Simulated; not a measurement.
# C25H8N16OOs: results and run times by method

C25H8N16OOs has 51 atoms, and is taken here as neutral and with spin multiplicity 1. A run at the PBE-QIDH/def2-SVP level (660 basis functions) took 7.5 s, on one NVIDIA H100 GPU and 2 threads of an AMD EPYC 7R13 (Zen 3), building on an earlier run. Every run below took under ten seconds.

Neighbour distances include: Os–N 2.03 Å, Os–C 1.81 Å, C–O 1.16 Å, C–N 1.32 to 1.38 Å. Single points, run with an electronic-structure code. Settings: def2-SVP (660 functions); no search from other starts; density fitting; core potential; started from an earlier run. Hardware for each run: one NVIDIA H100 GPU and 2 threads of an AMD EPYC 7R13 (Zen 3).
- PBE-D4 (also forces): 6.5 s; energy −1996.22684 hartree, HOMO–LUMO gap 1.51 eV, dipole 1.27 D
- r²SCAN-D4: 6.0 s; energy −1997.26181 hartree, HOMO–LUMO gap 1.76 eV
- B3LYP-D4: 4.8 s; energy −1998.33530 hartree, HOMO–LUMO gap 2.59 eV
- PBE0-D4: 5.0 s; energy −1996.13717 hartree, HOMO–LUMO gap 2.80 eV
- PBE-QIDH (42 frozen orbitals): 7.5 s; energy −1995.04328 hartree

No ratio to PBE-D4 is drawn for the higher levels, since the runs differ in settings.

The PBE-QIDH run was launched with `dft run in.yaml --threads 2 --pin off --events-out ev --progress --plain --max-ram 20480MiB --backend cuda --devices 0, --max-vram 18GiB`.

Each time is the wall time of a single run on a shared host, where other jobs can slow it. Other jobs may have used the GPU too. The program was a development build of December 2026, and later builds may differ in speed. The results hold for the settings shown, and need not be converged.
